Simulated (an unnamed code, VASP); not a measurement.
# Timings for Tl2SnCl6: PBE, HSE06 and more

The system is a crystal of composition Tl2SnCl6. A run at the HSE06 level (9 atoms, 4×4×4 k mesh) needed 1.7 min in the unnamed code, on one NVIDIA H100 GPU and 2 threads of an AMD EPYC 7R13 (Zen 3).

Cell: 9 atoms, space group Fm-3m, edges of 6.981 Å, angles of 60°, 26.73 Å³ per atom. Single points with forces, stress and bands on a path, run with the unnamed code. Settings: a 4×4×4 k mesh; no spin polarisation.

| Method | Basis | Gap (eV) | Pressure (GPa) | Largest force (eV/Å) | Wall time | Hardware |
| --- | --- | --- | --- | --- | --- | --- |
| PBE | PAW, 420 eV | 2.38 | 2.6 | 0.167 | 4.8 s | 2 threads, Arm Neoverse V1 |
| r²SCAN | PAW, 500 eV | 2.84 | 0.9 | 0.027 | 13 s | 2 threads, Arm Neoverse V1 |
| HSE06 | PAW, 420 eV | 3.46 | 1.3 | 0.175 | 1.7 min | 1 × NVIDIA H100 + 2 threads, AMD EPYC 7R13 (Zen 3) |
| PBE0 | PAW, 420 eV | 4.17 | 1.2 | 0.183 | 89 s | 1 × NVIDIA H100 + 2 threads, AMD EPYC 7R13 (Zen 3) |

No ratio to PBE is drawn for r²SCAN, HSE06 or PBE0, since the runs differ in hardware or settings. From PBE to HSE06 the gap goes from 2.38 to 3.46 eV. A busy host probably lengthened the run of HSE06.

Starting cell: 9 atoms, space group Fm-3m, edges of 6.986 Å, angles of 60°, 26.78 Å³ per atom. Relaxation of cell and atoms, computed with VASP 6.6.1. Settings: plane waves to 550 eV with PAW (Cl, Sn_d, Tl_d); a 4×4×4 k mesh; no spin polarisation. r²SCAN+rVV10 result: relaxed volume 26.74 Å³/atom, gap 2.85 eV.

r²SCAN+rVV10 includes a first relaxation with PBE.

Each step of the r²SCAN+rVV10 run was launched with `mpirun -np 1 vasp_std > vasp.out`.

Each time is the wall time of a single run on a shared host, where other jobs can slow it. Other jobs may have used the GPU too. The unnamed code was a development build of December 2026, and later builds may differ in speed. Gaps are read on the k mesh, which can miss the band edges. The results hold for the settings shown, and need not be converged.
